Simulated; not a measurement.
# How long does r²SCAN take for CrAgO2?

The system is a crystal of composition CrAgO2. A relaxation of the atoms at the r²SCAN level (4 atoms, 12×12×12 k mesh) needed 5.1 min, on 1 thread of an Intel Xeon Platinum 8259CL (Cascade Lake). Every run below took under ten minutes.

Starting cell: 4 atoms, space group R-3m, edges of 6.406 Å, angles of 26.9°, 11.90 Å³ per atom. Relaxations of the atoms, run with an electronic-structure code. Further output: populations. Settings: spin-polarised.

| Method | Basis | k mesh | Gap (eV) | Net moment (μB) | Wall time | Hardware | Notes |
| --- | --- | --- | --- | --- | --- | --- | --- |
| PBE | PAW, 420 eV | 15×15×15 | 0.45 | 3.00 | 2.5 min | 1 thread, Intel Xeon Platinum 8488C (Sapphire Rapids) | also fields on a grid |
| PBEsol | PAW, 420 eV | 12×12×12 | 0.31 | 3.00 | 4.6 min | 1 thread, Intel Xeon at 2.5 GHz (Skylake/Cascade Lake) | also fields on a grid |
| r²SCAN | PAW, 500 eV | 12×12×12 | 1.26 | 3.00 | 5.1 min | 1 thread, Intel Xeon Platinum 8259CL (Cascade Lake) |  |

No ratio to PBE is drawn for r²SCAN, since the runs differ in hardware and settings.

The r²SCAN run was launched with `dft run input.yaml --threads 1 --pin off --max-ram 2560MiB --backend cpu --events-out ev --progress --plain --runs-dir out`.

Times are wall-clock times, each measured once on a shared host, where other jobs can slow it. The program was a development build of December 2026, and later builds may differ in speed. With spin, its times can include a search for a lower state. Gaps are read on the k mesh, which can miss the band edges. Some runs may not have reached the lowest state. Results belong to these settings; their convergence is not shown here.
